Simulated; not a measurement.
# Timings for MgSnAs2: PBE, HSE06 and more

The system is a crystal of composition MgSnAs2. A run at the HSE06 level (8 atoms, 4×4×4 k mesh) took 4.6 min, on 4 threads of an Arm Neoverse V2.

Cell: 8 atoms, space group I-42d, edges of 7.356 Å, angles of 131.1°, 131.1° and 71.7°, 27.66 Å³ per atom. Single points with forces, stress and bands on a path, computed with an electronic-structure code. Settings: no spin polarisation. Each run used 4 threads of an Arm Neoverse V2.
- PBE (plane waves to 420 eV with PAW; 6×6×6 mesh): 21 s; gap 0.54 eV, pressure 1.7 GPa, largest force 0.147 eV/Å
- r²SCAN (plane waves to 500 eV with PAW; 6×6×6 mesh): 22 s; gap 0.98 eV, pressure 0.0 GPa, largest force 0.002 eV/Å
- HSE06 (plane waves to 420 eV with PAW; 4×4×4 mesh): 4.6 min; gap 1.24 eV, pressure 0.0 GPa, largest force 0.063 eV/Å
- PBE0 (plane waves to 420 eV with PAW; 4×4×4 mesh): 4.7 min; gap 1.82 eV, pressure −0.2 GPa, largest force 0.079 eV/Å

No ratio to PBE is drawn for r²SCAN, HSE06 or PBE0, since the runs differ in settings.

Starting cell: 8 atoms, space group I-42d, edges of 7.441 Å, angles of 131.2°, 131.2° and 71.5°, 28.55 Å³ per atom. Relaxation of cell and atoms, run with an electronic-structure code. Settings: plane waves to 500 eV with PAW; a 6×6×6 k mesh; no spin polarisation. r²SCAN took 72 s on 4 threads of an Arm Neoverse V2. Result: relaxed volume 27.66 Å³/atom, gap 0.98 eV.

The HSE06 run was launched with `dft run input.yaml --threads 4 --pin off --max-ram 5529MiB --backend cpu --events-out ev --progress --plain --runs-dir out`.

Each time is the wall time of a single run on a host shared with other jobs, which makes it rough. The times of the program are those of a development build of December 2026. Gaps are read on the k mesh, which can miss the band edges. The results hold for the settings shown, and need not be converged.
